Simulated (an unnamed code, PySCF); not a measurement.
# Timings for C3H12NPSi: r²SCAN and more

C3H12NPSi (SMILES CCN(C)P[SiH3]) has 18 atoms, and is taken here as neutral and with spin multiplicity 1.

Neighbour distances include: Si–P 2.24 Å, P–N 1.75 Å, C–N 1.45 Å, C–C 1.53 Å. Single points, computed with the unnamed code. Hardware for each run: 2 threads of an Intel Xeon at 2.7 GHz.

| Method | Basis | Energy (hartree) | HOMO–LUMO gap (eV) | Wall time | Notes |
| --- | --- | --- | --- | --- | --- |
| r²SCAN-D4 | def2-SVP (152 functions) | −806.62348 | 4.08 | 3.6 s | no search from other starts |
| HF | STO-3G (50 functions) | −795.47369 | – | 0.57 s |  |

No ratio is drawn from the two times, since the runs differ in settings.

Another geometry was used too. Neighbour distances include: Si–P 2.26 Å, P–N 1.72 Å, C–N 1.45 to 1.46 Å, C–C 1.52 Å. NMR calculation with field gradients, computed with PySCF 2.14.0 (with in-house routines). Settings: pcSseg-1 (176 functions); density fitting; PBE0. Result: mean C shielding 146.1 ppm, mean H shielding 28.95 ppm, HOMO–LUMO gap 5.87 eV.

The r²SCAN-D4/def2-SVP run was launched with `dft run input.yaml --threads 2 --pin off --max-ram 5220MiB --events-out events.jsonl --progress --plain --runs-dir runs`.

Each time is the wall time of a single run on a shared host, where other jobs can slow it. The unnamed code was a development build of December 2026, and later builds may differ in speed. Unless noted, its times include a search for a lower state from other starts. Results belong to these settings; their convergence is not shown here.
